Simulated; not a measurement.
# The cost of calculations on LiF2

LiF2 has 3 atoms, and is taken here with a charge of −1 and with spin multiplicity 3, which need not be its ground state. A run at the CCSD(T)/def2-TZVPPD level (102 basis functions) finished in 4.2 s, on 4 threads of an Arm Neoverse V2, building on an earlier run.

Neighbour distances: Li–F 1.80 Å. Single points, run with an electronic-structure code. Settings: unrestricted; no search from other starts. Each run used 4 threads of an Arm Neoverse V2.

| Method | Basis | Energy (hartree) | Correlation energy (hartree) | Wall time | Notes |
| --- | --- | --- | --- | --- | --- |
| PBE-D4 | def2-TZVPD (97 functions) | −207.09900 | – | 0.70 s | started from an earlier run |
| revPBE-D4 | def2-TZVPD (97 functions) | −207.24339 | – | 0.70 s | started from an earlier run |
| r²SCAN-D4 | def2-TZVPD (97 functions) | −207.21462 | – | 1.2 s | started from an earlier run |
| HF | def2-TZVPD (97 functions) | −206.39380 | – | 0.50 s | started from an earlier run |
| B3LYP-D4 | 6-31G (27 functions) | −207.18078 | – | 0.35 s |  |
| r²SCAN0-D4 | def2-TZVPD (97 functions) | −207.17571 | – | 1.3 s | started from an earlier run |
| r²SCANh-D4 | def2-TZVPD (97 functions) | −207.19873 | – | 1.2 s | started from an earlier run |
| MP2 | def2-TZVPD (97 functions) | −206.92616 | −0.53236 | 0.55 s | 2 frozen orbitals; started from an earlier run |
| RPA@PBE | def2-TZVPD (97 functions) | −207.24528 | −0.89164 | 0.90 s | 2 frozen orbitals; started from an earlier run |
| CCSD(T) | def2-TZVPPD (102 functions) | −206.96976 | −0.57559 | 4.2 s | 2 frozen orbitals; started from an earlier run |

No ratio to PBE-D4/def2-TZVPD is drawn for the higher levels, because of different settings or a start from an earlier run. The highest filled level lies above zero in at least one run, where the extra charge is then held only by the finite basis. The T1 diagnostic reaches 0.061, so coupled cluster is less dependable here than usual.

The CCSD(T)/def2-TZVPPD run was launched with `dft run in.yaml --threads 4 --pin off --events-out ev --progress --plain --max-ram 3916MiB`.

Times are wall-clock times, each measured once on a host shared with other jobs, which makes it rough. The times of the program are those of a development build of December 2026. Results belong to these settings; their convergence is not shown here.
